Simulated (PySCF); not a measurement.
# C6H9NO2Se at 2 levels of theory: results, times and hardware

C6H9NO2Se (SMILES CC1([Se]C#N)COCOC1) has 19 atoms, and is taken here as neutral and with spin multiplicity 1. An NMR calculation at the PBE0/6-31G* level (176 basis functions) finished in 24 s in PySCF, on 1 thread of an Intel Xeon 6975P-C (Granite Rapids). Every run below took under a minute.

Neighbour distances include: C–Se 1.82 to 1.97 Å, C–O 1.40 to 1.42 Å, C–N 1.15 Å, C–C 1.52 to 1.53 Å. NMR calculation, computed with PySCF 2.14.0 (with in-house routines). Settings: 6-31G* (176 functions); density fitting. CAM-B3LYP took 34 s on 1 thread of an Intel Xeon 6975P-C (Granite Rapids). Result: mean C shielding 127.1 ppm, mean H shielding 28.85 ppm, HOMO–LUMO gap 8.82 eV.

Another geometry was used too. Neighbour distances include: C–Se 1.81 to 2.03 Å, C–O 1.39 to 1.41 Å, C–N 1.15 Å, C–C 1.51 to 1.53 Å. NMR calculation, computed with PySCF 2.14.0 (with in-house routines). Settings: 6-31G* (176 functions); density fitting. PBE0 took 24 s on 1 thread of an Intel Xeon 6975P-C (Granite Rapids). Result: mean C shielding 124.9 ppm, mean H shielding 28.99 ppm, HOMO–LUMO gap 6.09 eV.

Times are wall-clock times, each measured once on a shared host, where other jobs can slow it. Results belong to these settings; their convergence is not shown here.
